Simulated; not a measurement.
# What HF and r²SCAN cost for C4H11PSi2

C4H11PSi2 (SMILES CC[SiH](P)C#C[SiH3]) has 18 atoms, and is taken here as neutral and with spin multiplicity 1. A run at the r²SCAN-D4/def2-SVP level (165 basis functions) finished in 1.9 s, on 4 threads of an Arm Neoverse V2. Every run below took under ten seconds.

Neighbour distances include: Si–P 2.25 Å, Si–C 1.85 to 1.91 Å, C–C 1.21 to 1.52 Å, P–H 1.38 to 1.39 Å. Single points, run with an electronic-structure code. Hardware for each run: 4 threads of an Arm Neoverse V2.

| Method | Basis | Energy (hartree) | Wall time | Notes |
| --- | --- | --- | --- | --- |
| r²SCAN-D4 | def2-SVP (165 functions) | −1078.75882 | 1.9 s | no search from other starts |
| HF | STO-3G (58 functions) | −1064.14028 | 0.20 s |  |

No cost ratio is given, since the runs differ in settings.

The r²SCAN-D4/def2-SVP run was launched with `dft run input.yaml --threads 4 --pin off --max-ram 7830MiB --events-out events.jsonl --progress --plain --runs-dir runs`.

Each time is the wall time of a single run on a shared host, where other jobs can slow it. The program was a development build of December 2026, and later builds may differ in speed. Unless noted, its times include a search for a lower state from other starts. Results belong to these settings; their convergence is not shown here.
